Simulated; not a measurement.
# ZrZn35O36 at 3 levels of theory: results, times and hardware

The system is a supercell of composition ZrZn35O36 with a charge of +2 per cell. A run at the HSE06 level (72 atoms, 1×1×1 k mesh) took 3.6 min, on 8 threads of an Intel Xeon at 2.5 GHz (Skylake/Cascade Lake), building on an earlier run. Every run below took under five minutes.

Cell: 72 atoms, edges of 9.840, 9.840 and 10.588 Å, angles of 90°, 90° and 120°, 12.33 Å³ per atom. Single points with forces, run with an electronic-structure code. Settings: no spin polarisation. Hardware for each run: 8 threads of an Intel Xeon at 2.5 GHz (Skylake/Cascade Lake).
- PBE (plane waves to 420 eV with PAW (an earlier set); 2×2×2 shifted mesh; started from an earlier run; also populations and analysis of states): 87 s; gap 1.62 eV, largest force 0.133 eV/Å
- r²SCAN (plane waves to 500 eV with PAW (an earlier set); 2×2×2 shifted mesh): 2.5 min; gap 1.99 eV, largest force 0.170 eV/Å
- HSE06 (plane waves to 420 eV with PAW (an earlier set); 1×1×1 mesh; started from an earlier run; also populations and analysis of states): 3.6 min; gap 2.47 eV, largest force 0.296 eV/Å

No ratio to PBE is drawn for r²SCAN or HSE06, since the runs differ in settings.

The HSE06 run was launched with `dft run input.yaml --threads 8 --pin off --max-ram 19783MiB --backend cpu --events-out ev --progress --plain --runs-dir out`.

Times are wall-clock times, each measured once on a shared host, where other jobs can slow it. The program was a development build of December 2026, and later builds may differ in speed. Gaps lie between the cell's highest filled and lowest empty level on the k mesh. The 1×1×1 mesh is coarse, and a denser one would cost more. Results belong to these settings; their convergence is not shown here.
